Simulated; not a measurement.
# What HF and r²SCAN cost for CH2MgO

CH2MgO (SMILES [CH]1=[O+][MgH-]1) has 5 atoms, and is taken here as neutral and with spin multiplicity 3, which need not be its ground state. A run at the r²SCAN-D4/def2-SVP level (56 basis functions) took 3.6 s, on 1 thread of an Intel Xeon at 2.5 GHz (Skylake/Cascade Lake). Every run below took under ten seconds.

Neighbour distances include: Mg–O 1.91 Å, Mg–C 2.14 Å, C–O 1.28 Å, Mg–H 1.57 Å. Single points, run with an electronic-structure code. Settings: unrestricted. Hardware for each run: 1 thread of an Intel Xeon at 2.5 GHz (Skylake/Cascade Lake).
- r²SCAN-D4 (def2-SVP, 56 functions; no search from other starts): 3.6 s; energy −314.25368 hartree
- HF (STO-3G, 21 functions): 0.33 s; energy −309.43230 hartree

No ratio is drawn from the two times, since the runs differ in settings.

The r²SCAN-D4/def2-SVP run was launched with `dft run input.yaml --threads 1 --pin off --max-ram 2610MiB --events-out events.jsonl --progress --plain --runs-dir runs`.

Times are wall-clock times, each measured once on a host shared with other jobs, which makes it rough. The times of the program are those of a development build of December 2026. Unless noted, its times include a search for a lower state from other starts. The results hold for the settings shown, and need not be converged.
